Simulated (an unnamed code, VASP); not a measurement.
# The cost of calculations on Na8SCl7

The system is a supercell of composition Na8SCl7. A run at the HSE06 level (16 atoms, 1×1×1 k mesh) took 4.4 min in VASP, with 1 MPI rank on an AMD EPYC 7R13 (Zen 3).

Cell: 16 atoms, edges of 7.976 Å, angles of 60°, 22.43 Å³ per atom. Single point with forces, stress and populations, computed with VASP 6.6.1. Settings: plane waves to 400 eV with PAW (Cl, Na_pv, S); a 1×1×1 k mesh; spin-polarised. HSE06 (PRECFOCK = Fast) took 4.4 min with 1 MPI rank on an AMD EPYC 7R13 (Zen 3). Result: pressure 2.0 GPa, largest force 0.120 eV/Å, net moment 1.00 μB.

The time of HSE06 includes a first step with PBE, which took 40 s.

Another structure of this composition: 16 atoms, edges of 8.065 Å, angles of 60°, 23.18 Å³ per atom. Single point with forces, stress, DOS, populations and fields on a grid, computed with the unnamed code. Settings: plane waves to 420 eV with PAW; a 4×4×4 k mesh; spin-polarised; started from an earlier run; PBE. Result: no gap, pressure 0.2 GPa, largest force 0.236 eV/Å, net moment 1.00 μB.

Each step of the HSE06 run was launched with `mpirun -np 1 vasp_gam > vasp.out`.

Times are wall-clock times, each measured once on a host shared with other jobs, which makes it rough. The 1×1×1 mesh is coarse, and a denser one would cost more. Results belong to these settings; their convergence is not shown here.
